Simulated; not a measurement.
The cost of calculations on CH3AlBr

CH3AlBr (SMILES Br.[CH2][Al]) has 6 atoms, and is taken here as neutral and with spin multiplicity 2. A run at the r²SCAN-D4/def2-SVP level (79 basis functions) took 6.3 s, on 1 thread of an Arm Neoverse V1. Every run below took under ten seconds.

Neighbour distances: Al–C 1.90 Å, Br–H 1.41 Å, C–H 1.10 Å. No bond of normal length joins CH2Al and HBr, which come within 2.75 Å. Single points, run with an electronic-structure code. Settings: unrestricted. Hardware for each run: 1 thread of an Arm Neoverse V1.

Method     Basis                    Energy (hartree)  Wall time  Notes
r²SCAN-D4  def2-SVP (79 functions)  −2855.90657       6.3 s      no search from other starts
HF         STO-3G (35 functions)    −2822.69005       0.77 s

No ratio is drawn from the two times, since the runs differ in settings.

The r²SCAN-D4/def2-SVP run was launched with:
    dft run input.yaml --threads 1 --pin off --max-ram 2610MiB --events-out events.jsonl --progress --plain --runs-dir runs

Times are wall-clock times, each measured once on a shared host, where other jobs can slow it. The program was a development build of December 2026, and later builds may differ in speed. Unless noted, its times include a search for a lower state from other starts. Results belong to these settings; their convergence is not shown here.
